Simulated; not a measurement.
# Ga16As15O at 4 levels of theory: results, times and hardware

The system is a supercell of composition Ga16As15O with a charge of −1 per cell. A run at the HSE06 level (32 atoms, 1×1×1 shifted k mesh) finished in 35 s, on one NVIDIA H100 GPU and 2 threads of an AMD EPYC 7R13 (Zen 3), building on an earlier run. Every run below took under a minute.

Cell: 32 atoms, edges of 9.812 Å, angles of 109.5°, 22.72 Å³ per atom. Single points with forces, run with an electronic-structure code. Settings: a 1×1×1 shifted k mesh; no spin polarisation. Hardware for each run: one NVIDIA H100 GPU and 2 threads of an AMD EPYC 7R13 (Zen 3).

| Method | Basis | Gap (eV) | Largest force (eV/Å) | Wall time | Notes |
| --- | --- | --- | --- | --- | --- |
| LDA | PAW (an earlier set), 420 eV | 1.18 | 0.068 | 13 s |  |
| PBE | PAW (an earlier set), 550 eV | 1.24 | 0.029 | 8.5 s |  |
| r²SCAN | PAW (an earlier set), 500 eV | 1.37 | 0.059 | 7.7 s |  |
| HSE06 | PAW (an earlier set), 420 eV | 1.73 | 0.071 | 35 s | started from an earlier run; also populations and analysis of states |

No ratio to PBE is drawn for r²SCAN or HSE06, since the runs differ in settings. The gap is 0.55 eV wider with HSE06 than with LDA. At one k point in this cell, the results of HSE06 may be off.

Times are wall-clock times, each measured once on a host shared with other jobs, which makes it rough. Other jobs may have used the GPU too. The program was a development build of December 2026, and later builds may differ in speed. Gaps lie between the cell's highest filled and lowest empty level on the k mesh. The 1×1×1 mesh is coarse, and a denser one would cost more. The results hold for the settings shown, and need not be converged.
